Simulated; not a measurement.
# Timings for Zn4S4: PBE, MP2 and more

Zn4S4 has 8 atoms, and is taken here as neutral and with spin multiplicity 1. A run at the MP2/def2-SVP level (196 basis functions) took 6.5 s, on 4 threads of an Arm Neoverse V2, building on an earlier run. Every run below took under a minute.

Neighbour distances: Zn–Zn 2.37 to 3.04 Å, Zn–S 2.19 to 2.83 Å, S–S 2.18 Å. Single points, computed with an electronic-structure code. Settings: no search from other starts; started from an earlier run. Hardware for each run: 4 threads of an Arm Neoverse V2.
- BLYP-D4 (def2-TZVP, 340 functions): 9.5 s; energy −8710.97665 hartree, HOMO–LUMO gap 1.82 eV
- PBE-D4 (def2-TZVP, 340 functions; also forces): 10 s; energy −8708.89282 hartree, HOMO–LUMO gap 1.92 eV, dipole 3.31 D
- r²SCAN-D4 (def2-TZVP, 340 functions): 21 s; energy −8710.45991 hartree, HOMO–LUMO gap 2.25 eV
- PBE0-D4 (def2-TZVP, 340 functions): 22 s; energy −8709.07863 hartree, HOMO–LUMO gap 3.49 eV
- r²SCAN0-D4 (def2-TZVP, 340 functions): 31 s; energy −8710.28271 hartree, HOMO–LUMO gap 3.70 eV
- MP2 (def2-SVP, 196 functions; 56 frozen orbitals): 6.5 s; energy −8701.72352 hartree, correlation energy −1.69878 hartree

No ratio to PBE-D4/def2-TZVP is drawn for the higher levels, since the runs differ in settings.

The MP2/def2-SVP run was launched with `dft run in.yaml --threads 4 --pin off --events-out ev --progress --plain --max-ram 4787MiB`.

Times are wall-clock times, each measured once on a host shared with other jobs, which makes it rough. The program was a development build of December 2026, and later builds may differ in speed. Results belong to these settings; their convergence is not shown here.
